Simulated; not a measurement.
# What PBE and CCSD(T) cost for CH3GaMg

CH3GaMg has 6 atoms, and is taken here as neutral and with spin multiplicity 1. A run at the CCSD(T)/def2-TZVPP level (153 basis functions) needed 29 s, on 2 threads of an Arm Neoverse V2.

Neighbour distances include: Ga–C 1.77 Å, Mg–C 2.02 Å, Ga–H 1.54 Å, Mg–H 1.71 Å. Single points, computed with an electronic-structure code. Settings: def2-TZVPP (153 functions). Each run used 2 threads of an Arm Neoverse V2.
- PBE-D4: 1.4 s; energy −2164.29800 hartree
- r²SCAN-D4: 3.2 s; energy −2164.70325 hartree
- B3LYP-D4: 1.9 s; energy −2164.84941 hartree
- PBE0-D4: 2.0 s; energy −2164.35514 hartree, HOMO–LUMO gap 4.14 eV
- ωB97M-V: 7.5 s; energy −2164.62206 hartree
- CCSD(T) (11 frozen orbitals): 29 s; energy −2163.02826 hartree, correlation energy −0.64625 hartree

At the same numerical settings on the same kind of machine, r²SCAN-D4 took about 2.2 times as long as PBE-D4, ωB97M-V about 5.2 times and CCSD(T) about 20 times.

The CCSD(T) run was launched with `dft run in.yaml --threads 2 --pin off --events-out ev --progress --plain --max-ram 4352MiB`.

Each time is the wall time of a single run on a host shared with other jobs, which makes it rough. The times of the program are those of a development build of December 2026. Unless noted, its times include a search for a lower state from other starts. The results hold for the settings shown, and need not be converged.
